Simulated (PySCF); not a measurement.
# Timings for C4H10BN: ωB97X-D and PBE0

C4H10BN (SMILES BNC1CCC1) has 16 atoms, and is taken here as neutral and with spin multiplicity 1. An NMR calculation at the PBE0/pcSseg-1 level (152 basis functions) finished in 27 s in PySCF, on 1 thread of an Arm Neoverse N1. Every run below took under five minutes.

Neighbour distances include: C–N 1.43 Å, B–N 1.39 Å, C–C 1.54 Å, N–H 1.02 Å. NMR calculations, run with PySCF 2.14.0 (with in-house routines). Settings: density fitting. Each one ran with 1 thread of an Arm Neoverse N1.

| Method | Basis | Mean C shielding (ppm) | Mean H shielding (ppm) | HOMO–LUMO gap (eV) | Wall time | Notes |
| --- | --- | --- | --- | --- | --- | --- |
| PBE0 | pcSseg-1 (152 functions) | 149.0 | 28.34 | 7.76 | 27 s | continuum solvent, water |
| ωB97X-D | pcSseg-2 (356 functions) | 147.5 | 28.55 | 11.39 | 2.5 min |  |

No cost ratio is given, since the runs differ in settings.

Times are wall-clock times, each measured once on a shared host, where other jobs can slow it. Results belong to these settings; their convergence is not shown here.
